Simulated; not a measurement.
# What PBE and PBE0 cost for B13

B13 has 13 atoms, and is taken here with a charge of −1 and with spin multiplicity 1. A run at the PBE0-D4/def2-TZVPD level (481 basis functions) finished in 38 s, on 4 threads of an Arm Neoverse V1, building on an earlier run. Every run below took under a minute.

Neighbour distances: B–B 1.54 to 1.86 Å. Single points, run with an electronic-structure code. Settings: def2-TZVPD (481 functions); no search from other starts; started from an earlier run. Each run used 4 threads of an Arm Neoverse V1.

| Method | Energy (hartree) | HOMO–LUMO gap (eV) | Wall time | Notes |
| --- | --- | --- | --- | --- |
| PBE-D4 | −322.44901 | 0.56 | 16 s | also forces |
| r²SCAN-D4 | −322.72789 | 0.73 | 20 s |  |
| PBE0-D4 | −322.48458 | 2.05 | 38 s |  |

No ratio to PBE-D4 is drawn for r²SCAN-D4 or PBE0-D4, since the runs differ in settings.

The PBE0-D4 run was launched with `dft run in.yaml --threads 4 --pin off --events-out ev --progress --plain --max-ram 6963MiB`.

Times are wall-clock times, each measured once on a shared host, where other jobs can slow it. The program was a development build of December 2026, and later builds may differ in speed. The results hold for the settings shown, and need not be converged.
